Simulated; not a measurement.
# How long does r²SCAN take for C3H4OSi?

C3H4OSi has 9 atoms, and is taken here with a charge of +1 and with spin multiplicity 2. A run at the r²SCAN/STO-3G level (33 basis functions) finished in 2.8 s, on 2 threads of an Arm Neoverse V1. Every run below took under a minute.

Neighbour distances include: Si–C 1.93 Å, C–O 1.21 Å, C–C 1.20 to 1.45 Å, Si–H 1.48 to 1.49 Å. Single point with forces, run with an electronic-structure code. Settings: def2-mTZVPP (128 functions); unrestricted; scalar-relativistic. wPBEh took 18 s on 2 threads of an Arm Neoverse V1. Result: energy −481.37906 hartree.

Another geometry was used too. Neighbour distances include: Si–C 1.87 Å, C–O 1.30 Å, C–C 1.14 to 1.45 Å, Si–H 1.43 to 1.59 Å. The geometry need not be a minimum. Single point with forces, run with an electronic-structure code. Settings: STO-3G (33 functions); unrestricted; density fitting. r²SCAN took 2.8 s on 2 threads of an Arm Neoverse V1. Result: energy −475.09280 hartree.

The r²SCAN/STO-3G run was launched with `dft run in.yaml --threads 2 --pin off --events-out ev --progress --plain --max-ram 4352MiB`.

Each time is the wall time of a single run on a shared host, where other jobs can slow it. The times of the program are those of a development build of December 2026. Unless noted, its times include a search for a lower state from other starts. Results belong to these settings; their convergence is not shown here.
